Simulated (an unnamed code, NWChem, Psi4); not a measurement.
# AuF: results and run times by method

AuF has 2 atoms, and is taken here as neutral and with spin multiplicity 1. A run at the CCSDT(Q)/def2-TZVPP level (87 basis functions) finished in 15 s in the unnamed code, on one NVIDIA H100 GPU and 2 threads of an AMD EPYC 7R13 (Zen 3).

Neighbour distances: Au–F 2.02 Å. Single points, run with the unnamed code. Settings: def2-TZVPP (87 functions); core potential.

| Method | Energy (hartree) | Correlation energy (hartree) | HOMO–LUMO gap (eV) | Wall time | Hardware | Notes |
| --- | --- | --- | --- | --- | --- | --- |
| PBE | −235.53269 | – | 1.94 | 0.76 s | 1 thread, AMD EPYC 7R13 (Zen 3) |  |
| r²SCAN | −235.59590 | – | – | 1.6 s | 1 thread, AMD EPYC 7R13 (Zen 3) |  |
| HF | −234.23859 | – | – | 1.7 s | 1 thread, AMD EPYC 7R13 (Zen 3) | unrestricted |
| B3LYP | −235.63323 | – | – | 0.88 s | 1 thread, AMD EPYC 7R13 (Zen 3) |  |
| PBE0 | −235.47840 | – | 4.29 | 0.86 s | 1 thread, AMD EPYC 7R13 (Zen 3) |  |
| ωB97M-V | −235.47106 | – | 8.62 | 3.1 s | 1 thread, AMD EPYC 7R13 (Zen 3) |  |
| B2PLYP | −235.32406 | – | – | 1.7 s | 1 thread, AMD EPYC 7R13 (Zen 3) | 5 frozen orbitals |
| RPA@PBE | −235.07957 | −0.88734 | – | 1.8 s | 1 thread, AMD EPYC 7R13 (Zen 3) | 5 frozen orbitals |
| CCSD(T) | −234.86629 | −0.62770 | – | 2.6 s | 1 thread, AMD EPYC 7R13 (Zen 3) | 5 frozen orbitals |
| CCSDT(Q) | −234.86679 | −0.62819 | – | 15 s | 1 × NVIDIA H100 + 2 threads, AMD EPYC 7R13 (Zen 3) | 5 frozen orbitals |

At the same numerical settings on the same kind of machine, B2PLYP took about as long as r²SCAN, RPA@PBE about 1.1 times as long and CCSD(T) about 1.6 times as long. No ratio to r²SCAN is drawn for B3LYP, PBE0 or CCSDT(Q), because of different hardware or a very short run. CCSDT(Q) lies 0.50 millihartree below CCSD(T).

Another geometry was used too. Neighbour distances: Au–F 1.94 Å. Single points, computed with Psi4 1.11. Settings: def2-TZVPP (87 functions); core potential.

| Method | Energy (hartree) | Correlation energy (hartree) | HOMO–LUMO gap (eV) | Dipole (D) | Notes |
| --- | --- | --- | --- | --- | --- |
| PBE | −235.53417 | – | 2.08 | 3.67 | also forces |
| TPSS | −235.56239 | – | 2.26 | 3.79 | also forces |
| HF | −234.23872 | – | 10.74 | 5.70 |  |
| CAM-B3LYP | −235.51504 | – | 6.73 | 4.50 | also forces |
| B2PLYP | −235.39033 | – | – | – | 1 frozen orbital; density fitting for correlation |
| MP2 | −235.08802 | −0.84930 | – | – | 1 frozen orbital |
| MP3 | −235.03886 | −0.80014 | – | – | 1 frozen orbital |
| CCSD(T) | −235.08129 | −0.84257 | – | – | 1 frozen orbital |

MP2 gives 101 % of the correlation energy of CCSD(T).

Neighbour distances at the start: Au–F 1.93 Å. Geometry optimisations, computed with the unnamed code. Settings: def2-TZVPP (87 functions); core potential. Each one ran with 2 threads of an Arm Neoverse V2.

| Method | Energy (hartree) | Dipole (D) | Wall time | Notes |
| --- | --- | --- | --- | --- |
| PBE-D4 | −235.53483 | 3.69 | 3.1 s |  |
| r²SCAN-D4 | −235.59875 | 3.87 | 6.0 s |  |
| B3LYP-D4 | −235.63561 | 4.21 | 3.8 s |  |
| B2PLYP | −235.39032 | – | 9.8 s | 1 frozen orbital |

No ratio to PBE-D4 is drawn for r²SCAN-D4, B3LYP-D4 or B2PLYP, because of possibly different numbers of steps.

Neighbour distances: Au–F 1.94 Å. Single points, run with NWChem 7.3.0. Settings: def2-TZVPP (87 functions); core potential.

| Method | Energy (hartree) | Correlation energy (hartree) | HOMO–LUMO gap (eV) | Dipole (D) | Notes |
| --- | --- | --- | --- | --- | --- |
| PBE | −235.53416 | – | 2.08 | 3.67 | also forces |
| r²SCAN | −235.59852 | – | 2.56 | 3.93 | also forces |
| HF | −234.23872 | – | – | – | also forces |
| B3LYP | −235.63448 | – | 3.81 | 4.16 | also forces |
| B2PLYP | −235.39032 | – | – | – | 1 frozen orbital |
| MP2 | −235.08802 | −0.84930 | – | – | 1 frozen orbital; also forces |
| CCSD(T) | −235.08129 | −0.84257 | – | – | 1 frozen orbital |

MP2 gives 101 % of the correlation energy of CCSD(T).

The CCSDT(Q) run was launched with `dft run in.yaml --threads 2 --pin off --events-out ev --progress --plain --max-ram 16896MiB --backend cuda --devices 0, --max-vram 18GiB`.

Times are wall-clock times, each measured once on a host shared with other jobs, which makes it rough. Other jobs may have used the GPU too. The unnamed code was a development build of December 2026, and later builds may differ in speed. Unless noted, its times include a search for a lower state from other starts. The results hold for the settings shown, and need not be converged.
